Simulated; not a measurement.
# Timings for CH5NSeSi: PBE, CCSD(T) and more

CH5NSeSi (SMILES N=C([SiH3])[SeH]) has 9 atoms, and is taken here as neutral and with spin multiplicity 1. A run at the CCSD(T)/def2-TZVPP level (222 basis functions) took 79 s, on 4 threads of an Arm Neoverse V2. Every run below took under five minutes.

Neighbour distances include: C–Se 1.92 Å, Si–C 1.89 Å, C–N 1.26 Å, Se–H 1.47 Å. Single points, run with an electronic-structure code. Hardware for each run: 4 threads of an Arm Neoverse V2.

| Method | Basis | Energy (hartree) | Correlation energy (hartree) | HOMO–LUMO gap (eV) | Dipole (D) | Wall time | Notes |
| --- | --- | --- | --- | --- | --- | --- | --- |
| PBE-D4 | def2-TZVPP (222 functions) | −2786.30528 | – | 3.91 | 2.21 | 1.7 s | also forces |
| r²SCAN-D4 | def2-TZVPP (222 functions) | −2786.83587 | – | 4.30 | 2.37 | 3.6 s | also forces |
| PBE0-D4 | def2-TZVPP (222 functions) | −2786.41211 | – | 5.97 | – | 2.3 s |  |
| ωB97M-V | def2-TZVPP (222 functions) | −2786.72541 | – | 10.26 | 2.46 | 8.5 s | also forces |
| ωB97X-V | def2-TZVPP (222 functions) | −2786.62864 | – | 10.47 | – | 6.0 s |  |
| B2PLYP | def2-TZVPP (222 functions) | −2786.34731 | – | – | – | 3.9 s | 16 frozen orbitals |
| MP2 | def2-QZVPP (423 functions) | −2785.18098 | −1.10106 | – | – | 15 s | 16 frozen orbitals |
| CCSD(T) | def2-TZVPP (222 functions) | −2784.85299 | −0.83399 | – | – | 79 s | 16 frozen orbitals |

On like hardware and at like settings, r²SCAN-D4/def2-TZVPP took about 2.1 times as long as PBE-D4/def2-TZVPP, and ωB97M-V/def2-TZVPP about 5.0 times. No ratio to PBE-D4/def2-TZVPP is drawn for the other higher levels, since the runs differ in settings.

The CCSD(T)/def2-TZVPP run was launched with `dft run in.yaml --threads 4 --pin off --events-out ev --progress --plain --max-ram 10444MiB`.

Each time is the wall time of a single run on a host shared with other jobs, which makes it rough. The times of the program are those of a development build of December 2026. Unless noted, its times include a search for a lower state from other starts. The results hold for the settings shown, and need not be converged.
